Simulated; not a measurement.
# Timings for BSiH4: HF and r²SCAN

BSiH4 has 6 atoms, and is taken here with a charge of −1 and with spin multiplicity 1. A run at the r²SCAN-D4/def2-SVPD level (76 basis functions) needed 1.6 s, on 1 thread of an Arm Neoverse V2. Every run below took under ten seconds.

Neighbour distances: B–Si 1.88 Å, Si–H 1.53 to 1.54 Å, B–H 1.21 Å. No bond of normal length joins BSiH3 and H, which come within 1.85 Å. Single points, computed with an electronic-structure code. Hardware for each run: 1 thread of an Arm Neoverse V2.

| Method | Basis | Energy (hartree) | HOMO–LUMO gap (eV) | Wall time | Notes |
| --- | --- | --- | --- | --- | --- |
| r²SCAN-D4 | def2-SVPD (76 functions) | −316.45899 | 0.77 | 1.6 s | no search from other starts |
| HF | STO-3G (18 functions) | −311.89011 | – | 0.08 s |  |

No cost ratio is given, since the runs differ in settings. The highest filled level lies above zero in at least one run, where the extra charge is then held only by the finite basis.

The r²SCAN-D4/def2-SVPD run was launched with `dft run input.yaml --threads 1 --pin off --max-ram 2610MiB --events-out events.jsonl --progress --plain --runs-dir runs`.

Times are wall-clock times, each measured once on a host shared with other jobs, which makes it rough. The times of the program are those of a development build of December 2026. Unless noted, its times include a search for a lower state from other starts. Results belong to these settings; their convergence is not shown here.
